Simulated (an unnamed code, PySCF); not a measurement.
# The cost of calculations on C3H5NO

C3H5NO has 10 atoms, and is taken here as neutral and with spin multiplicity 1. A run at the CCSD(T)/def2-TZVPP level (225 basis functions) took 51 s in the unnamed code, on 4 threads of an Intel Xeon Platinum 8375C (Ice Lake).

Neighbour distances include: C–O 1.23 Å, C–N 1.33 Å, C–C 1.37 to 1.43 Å, N–H 1.00 to 1.02 Å. The geometry need not be a minimum. Single points, run with the unnamed code. Hardware for each run: 4 threads of an Intel Xeon Platinum 8375C (Ice Lake).

| Method | Basis | Energy (hartree) | Correlation energy (hartree) | HOMO–LUMO gap (eV) | Wall time | Notes |
| --- | --- | --- | --- | --- | --- | --- |
| LDA | def2-TZVPP (225 functions) | −245.33223 | – | – | 0.95 s |  |
| PBE-D4 | def2-TZVPP (225 functions) | −247.10629 | – | – | 1.4 s |  |
| B97M-V | def2-TZVPP (225 functions) | −247.36340 | – | – | 4.3 s |  |
| r²SCAN-D4 | def2-TZVPP (225 functions) | −247.25749 | – | – | 2.2 s |  |
| HF | STO-3G (30 functions) | −242.62044 | – | – | 0.10 s |  |
| B3LYP-D4 | def2-TZVPP (225 functions) | −247.40916 | – | – | 1.5 s |  |
| PBE0-D4 | def2-TZVPP (225 functions) | −247.11147 | – | 5.46 | 1.6 s |  |
| ωB97M-V | def2-TZVPP (225 functions) | −247.29592 | – | – | 4.2 s |  |
| PBE-QIDH | def2-TZVPP (225 functions) | −247.06274 | – | – | 3.6 s | 5 frozen orbitals |
| MP2 | def2-QZVPP (435 functions) | −246.90507 | −0.98451 | – | 13 s | 5 frozen orbitals |
| RPA@PBE | def2-TZVPP (225 functions) | −247.30880 | −1.45667 | – | 3.2 s | 5 frozen orbitals |
| CCSD(T) | def2-TZVPP (225 functions) | −246.89356 | −0.98428 | – | 51 s | 5 frozen orbitals |

At the same numerical settings on the same kind of machine, PBE-QIDH/def2-TZVPP took about 2.7 times as long as PBE-D4/def2-TZVPP, RPA@PBE/def2-TZVPP about 2.3 times and CCSD(T)/def2-TZVPP about 37 times. No ratio to PBE-D4/def2-TZVPP is drawn for MP2/def2-QZVPP, since the runs differ in settings.

Another geometry was used too. Neighbour distances include: C–O 1.30 Å, C–N 1.29 Å, C–C 1.37 to 1.43 Å, O–H 1.04 Å. NMR calculations, computed with PySCF 2.14.0 (with in-house routines). Settings: density fitting. Each run used 1 thread of an Arm Neoverse V1.

| Method | Basis | Mean C shielding (ppm) | Mean H shielding (ppm) | HOMO–LUMO gap (eV) |
| --- | --- | --- | --- | --- |
| PBE | pcSseg-1 (110 functions) | 32.7 | 21.97 | 3.56 |
| PBE0 | IGLO-III (225 functions) | 30.3 | 21.84 | 5.49 |

The CCSD(T)/def2-TZVPP run was launched with `dft run in.yaml --threads 4 --pin off --events-out ev --progress --plain --max-ram 9574MiB`.

Each time is the wall time of a single run on a shared host, where other jobs can slow it. The times of the unnamed code are those of a development build of December 2026. Unless noted, its times include a search for a lower state from other starts. The results hold for the settings shown, and need not be converged.
